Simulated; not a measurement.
# Timings for AlBH3SO: PBE, CCSD(T) and more

AlBH3SO has 7 atoms, and is taken here with a charge of −1 and with spin multiplicity 1. A run at the CCSD(T)/def2-TZVPPD level (227 basis functions) needed 70 s, on 2 threads of an AMD EPYC 7B13 (Zen 3). Every run below took under five minutes.

Neighbour distances: Al–S 2.11 Å, B–O 1.33 Å, O–H 1.00 Å, B–H 1.21 Å. No bond of normal length joins BH3O and AlS, which come within 2.12 Å. Single points, computed with an electronic-structure code. Settings: def2-TZVPPD (227 functions). Each run used 2 threads of an AMD EPYC 7B13 (Zen 3).

| Method | Energy (hartree) | Correlation energy (hartree) | HOMO–LUMO gap (eV) | Wall time | Notes |
| --- | --- | --- | --- | --- | --- |
| PBE-D4 | −742.27541 | – | – | 2.7 s |  |
| r²SCAN-D4 | −742.58921 | – | – | 5.0 s |  |
| B3LYP-D4 | −742.76267 | – | – | 3.9 s |  |
| PBE0-D4 | −742.33177 | – | 4.28 | 3.9 s |  |
| ωB97M-V | −742.62617 | – | – | 11 s |  |
| CCSD(T) | −741.59620 | −0.66986 | – | 70 s | 12 frozen orbitals |

On like hardware and at like settings, r²SCAN-D4 took about 1.9 times as long as PBE-D4, ωB97M-V about 4.1 times and CCSD(T) about 26 times.

The CCSD(T) run was launched with `dft run in.yaml --threads 2 --pin off --events-out ev --progress --plain --max-ram 4352MiB`.

Each time is the wall time of a single run on a host shared with other jobs, which makes it rough. The times of the program are those of a development build of December 2026. Unless noted, its times include a search for a lower state from other starts. The results hold for the settings shown, and need not be converged.
